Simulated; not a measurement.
# Timings for C3H6AgB: r²SCAN, CCSD(T) and more

C3H6AgB has 11 atoms, and is taken here as neutral and with spin multiplicity 1. A run at the CCSD(T)/def2-SVP level (117 basis functions) took 33 s, on 2 threads of an Arm Neoverse V1. Every run below took under a minute.

Neighbour distances include: Ag–C 2.24 Å, Ag–B 2.37 Å, C–C 1.34 to 1.47 Å, B–C 1.52 Å. Single points, computed with an electronic-structure code. Settings: core potential. Hardware for each run: 2 threads of an Arm Neoverse V1.
- PBE0 (def2-TZVPD, 242 functions; also forces): 11 s; energy −289.58461 hartree, HOMO–LUMO gap 3.60 eV, dipole 3.77 D
- MP2 (def2-TZVPP, 264 functions; 4 frozen orbitals): 10 s; energy −289.18611 hartree, correlation energy −1.29323 hartree
- CCSD(T) (def2-SVP, 117 functions; 4 frozen orbitals): 33 s; energy −288.61249 hartree, correlation energy −0.90817 hartree

No ratio to PBE0/def2-TZVPD is drawn for MP2/def2-TZVPP or CCSD(T)/def2-SVP, since the runs differ in settings.

Another geometry was used too. Neighbour distances include: Ag–C 2.21 Å, Ag–B 2.30 Å, C–C 1.33 to 1.47 Å, B–C 1.53 Å. Single point, computed with an electronic-structure code. Settings: def2-SVP (117 functions); no search from other starts; core potential. r²SCAN-D4 took 3.3 s on 2 threads of an Arm Neoverse V1. Result: energy −289.53735 hartree.

The CCSD(T)/def2-SVP run was launched with `dft run input.yaml --threads 2 --pin off --max-ram 4350MiB --events-out events.jsonl --progress --plain --runs-dir runs`.

Each time is the wall time of a single run on a host shared with other jobs, which makes it rough. The times of the program are those of a development build of December 2026. Unless noted, its times include a search for a lower state from other starts. The results hold for the settings shown, and need not be converged.
